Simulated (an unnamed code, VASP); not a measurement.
# What PBE and r²SCAN cost for Sr2MnO4

The system is a crystal of composition Sr2MnO4. A run at the r²SCAN+U level (7 atoms, 7×7×7 k mesh) needed 68 min in VASP, with 1 MPI rank on an Intel Xeon Platinum 8375C (Ice Lake).

Cell: 7 atoms, space group I4/mmm, edges of 6.823 Å, angles of 147.4°, 147.4° and 46.8°, 13.12 Å³ per atom. Single points with forces, stress, bands on a path, DOS, Bader charges and populations, run with the unnamed code. Settings: plane waves to 420 eV with PAW; a 14×14×14 k mesh; spin-polarised. Hardware for each run: 2 threads of an Arm Neoverse V2.

| Method | Gap (eV) | Pressure (GPa) | Largest force (eV/Å) | Net moment (μB) | Notes |
| --- | --- | --- | --- | --- | --- |
| PBE | none | 0.0 | 0.000 | 3.00 | started from an earlier run |
| PBEsol | none | −5.8 | 0.215 | 3.00 | also fields on a grid |

Another cell: 7 atoms, space group I4/mmm, edges of 6.786 Å, angles of 147.7°, 147.7° and 46.4°, 12.73 Å³ per atom. Single point with forces and stress, computed with VASP 6.6.1. Settings: plane waves to 660 eV with PAW (Mn_pv, O, Sr_sv); a 7×7×7 k mesh; no spin polarisation. r²SCAN+U (U = 4.75 eV on Mn) took 68 min with 1 MPI rank on an Intel Xeon Platinum 8375C (Ice Lake). Result: no gap, pressure −1.1 GPa, largest force 0.161 eV/Å.

The time of r²SCAN+U includes a first step with PBE, which took 16 min.

Each step of the r²SCAN+U run was launched with `mpirun -np 1 vasp_std > vasp.out`.

Each time is the wall time of a single run on a host shared with other jobs, which makes it rough. The results hold for the settings shown, and need not be converged.
